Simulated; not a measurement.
The cost of calculations on C6H7Cl2

C6H7Cl2 (SMILES C[C+](C)C#CC(Cl)Cl) has 15 atoms, and is taken here with a charge of +1 and with spin multiplicity 1. A run at the r²SCAN-D4/def2-SVP level (155 basis functions) finished in 1.9 s, on 4 threads of an Arm Neoverse V2.

Neighbour distances: C–Cl 1.80 Å, C–C 1.22 to 1.46 Å, C–H 1.09 to 1.10 Å. Single points, computed with an electronic-structure code. Hardware for each run: 4 threads of an Arm Neoverse V2.

Method     Basis                     Energy (hartree)  Wall time  Notes
r²SCAN-D4  def2-SVP (155 functions)  −1152.21533       1.9 s      no search from other starts
HF         STO-3G (55 functions)     −1137.33580       0.20 s

No ratio is drawn from the two times, since the runs differ in settings.

The r²SCAN-D4/def2-SVP run was launched with:
    dft run input.yaml --threads 4 --pin off --max-ram 7830MiB --events-out events.jsonl --progress --plain --runs-dir runs

Each time is the wall time of a single run on a shared host, where other jobs can slow it. The times of the program are those of a development build of December 2026. Unless noted, its times include a search for a lower state from other starts. The results hold for the settings shown, and need not be converged.
